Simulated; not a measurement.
# How long does CCSD(T) take for GaBH3Cl?

GaBH3Cl has 6 atoms, and is taken here as neutral and with spin multiplicity 1. A run at the CCSD(T)/def2-TZVPP level (163 basis functions) took 34 s, on 2 threads of an Arm Neoverse V2. Every run below took under a minute.

Neighbour distances include: Ga–Cl 2.47 Å, Ga–B 2.04 Å, B–Cl 1.97 Å, Ga–H 1.57 Å. Single points, run with an electronic-structure code. Settings: def2-TZVPP (163 functions). Hardware for each run: 2 threads of an Arm Neoverse V2.

| Method | Energy (hartree) | Correlation energy (hartree) | HOMO–LUMO gap (eV) | Wall time | Notes |
| --- | --- | --- | --- | --- | --- |
| PBE-D4 | −2411.21491 | – | – | 1.9 s |  |
| r²SCAN-D4 | −2411.67652 | – | – | 4.3 s |  |
| B3LYP-D4 | −2411.81693 | – | – | 3.0 s |  |
| PBE0-D4 | −2411.29613 | – | 5.26 | 2.8 s |  |
| ωB97M-V | −2411.58545 | – | – | 8.5 s |  |
| CCSD(T) | −2409.78234 | −0.58823 | – | 34 s | 15 frozen orbitals |

On like hardware and at like settings, r²SCAN-D4 took about 2.3 times as long as PBE-D4, ωB97M-V about 4.6 times and CCSD(T) about 18 times.

The CCSD(T) run was launched with `dft run in.yaml --threads 2 --pin off --events-out ev --progress --plain --max-ram 4352MiB`.

Each time is the wall time of a single run on a shared host, where other jobs can slow it. The times of the program are those of a development build of December 2026. Unless noted, its times include a search for a lower state from other starts. The results hold for the settings shown, and need not be converged.
